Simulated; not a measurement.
# Timings for LiSi23O48: PBE, HSE06 and more

The system is a supercell of composition LiSi23O48 with a charge of −2 per cell. A run at the HSE06 level (72 atoms, 1×1×1 shifted k mesh) needed 29 min, on 7 threads of an Arm Neoverse V2.

Cell: 72 atoms, edges of 9.902, 9.902 and 10.886 Å, angles of 90°, 90° and 120°, 12.84 Å³ per atom. Single points with forces, populations and analysis of states, computed with an electronic-structure code. Settings: a 1×1×1 shifted k mesh; spin-polarised; symmetry off.
- PBE (plane waves to 420 eV with PAW): 7.6 s on one NVIDIA H100 GPU and 4 threads of an AMD EPYC 7R13 (Zen 3); gap 0.16 eV, largest force 0.139 eV/Å, net moment 1.00 μB
- r²SCAN (plane waves to 500 eV with PAW): 14 s on one NVIDIA H100 GPU and 4 threads of an AMD EPYC 7R13 (Zen 3); gap 0.23 eV, largest force 0.362 eV/Å, net moment 1.00 μB
- HSE06 (plane waves to 420 eV with PAW): 29 min on 7 threads of an Arm Neoverse V2; gap 0.66 eV, largest force 0.609 eV/Å, net moment 1.00 μB

No ratio to PBE is drawn for r²SCAN or HSE06, since the runs differ in hardware or settings. From PBE to HSE06 the gap goes from 0.16 to 0.66 eV.

Starting cell: 72 atoms, edges of 9.902, 9.902 and 10.886 Å, angles of 90°, 90° and 120°, 12.84 Å³ per atom. Its atoms' positions may differ from those above. Relaxation of the atoms, computed with an electronic-structure code. Further output: populations and analysis of states. Settings: plane waves to 420 eV with PAW; a 1×1×1 shifted k mesh; spin-polarised; symmetry off. HSE06 took 80 s on one NVIDIA GB200 GPU and 8 threads of an Arm Neoverse V2. Result: gap 1.49 eV, net moment 1.00 μB.

The HSE06 (single point) run was launched with `dft run in.yaml --threads 7 --pin off --max-ram 13300MiB --runs-dir r --events-out ev --progress --plain`.

Times are wall-clock times, each measured once on a shared host, where other jobs can slow it. Other jobs may have used the GPU too. The program was a development build of December 2026, and later builds may differ in speed. With spin, its times can include a search for a lower state. Gaps lie between the cell's highest filled and lowest empty level on the k mesh. The 1×1×1 mesh is coarse, and a denser one would cost more. The results hold for the settings shown, and need not be converged.
